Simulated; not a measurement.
C2H10MoO6 at 2 levels of theory: results, times and hardware

C2H10MoO6 (SMILES C[O][Mo]([OH])([OH])([OH])([OH])[O]C) has 19 atoms, and is taken here as neutral and with spin multiplicity 3, which need not be its ground state. A run at the B3LYP5/def2-SVP level (193 basis functions) needed 22 s, on 4 threads of an AMD EPYC 7R13 (Zen 3). Every run below took under a minute.

Neighbour distances: Mo–O 1.84 to 1.95 Å, C–O 1.39 Å, O–H 0.96 Å, C–H 1.09 to 1.10 Å. Single point with forces, computed with an electronic-structure code. Settings: def2-SVP (193 functions); unrestricted; core potential. SVWN5 took 16 s on 4 threads of an AMD EPYC 7R13 (Zen 3). Result: energy −597.35352 hartree, dipole 1.53 D.

Another geometry was used too. Neighbour distances: Mo–O 1.66 to 1.98 Å, C–O 1.50 to 1.53 Å, O–H 0.73 to 1.12 Å, C–H 0.78 to 1.24 Å. The geometry need not be a minimum. Single point with forces, computed with an electronic-structure code. Settings: def2-SVP (193 functions); unrestricted; core potential. B3LYP5 took 22 s on 4 threads of an AMD EPYC 7R13 (Zen 3). Result: energy −600.73499 hartree, dipole 0.99 D.

The B3LYP5 run was launched with:
    dft run in.yaml --threads 4 --pin off --events-out ev --progress --plain --max-ram 41984MiB --backend cpu

Times are wall-clock times, each measured once on a shared host, where other jobs can slow it. The program was a development build of December 2026, and later builds may differ in speed. Unless noted, its times include a search for a lower state from other starts. The results hold for the settings shown, and need not be converged.
